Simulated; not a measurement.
# GaH4SOF at 2 levels of theory: results, times and hardware

GaH4SOF has 8 atoms, and is taken here as neutral and with spin multiplicity 1. A run at the r²SCAN-D4/def2-SVP level (98 basis functions) needed 3.9 s, on 2 threads of an Intel Xeon at 2.5 GHz (Skylake/Cascade Lake). Every run below took under ten seconds.

Neighbour distances: Ga–F 1.92 Å, S–H 1.33 Å, O–H 0.96 to 0.97 Å. No bond of normal length joins GaF, H2O and H2S, which come within 2.02 Å. Single points, run with an electronic-structure code. Each run used 2 threads of an Intel Xeon at 2.5 GHz (Skylake/Cascade Lake).

| Method | Basis | Energy (hartree) | Wall time | Notes |
| --- | --- | --- | --- | --- |
| r²SCAN-D4 | def2-SVP (98 functions) | −2499.94682 | 3.9 s | no search from other starts |
| HF | STO-3G (41 functions) | −2468.14213 | 5.1 s |  |

No cost ratio is given, since the runs differ in settings.

The r²SCAN-D4/def2-SVP run was launched with `dft run input.yaml --threads 2 --pin off --max-ram 4350MiB --events-out events.jsonl --progress --plain --runs-dir runs`.

Times are wall-clock times, each measured once on a shared host, where other jobs can slow it. The times of the program are those of a development build of December 2026. Unless noted, its times include a search for a lower state from other starts. Results belong to these settings; their convergence is not shown here.
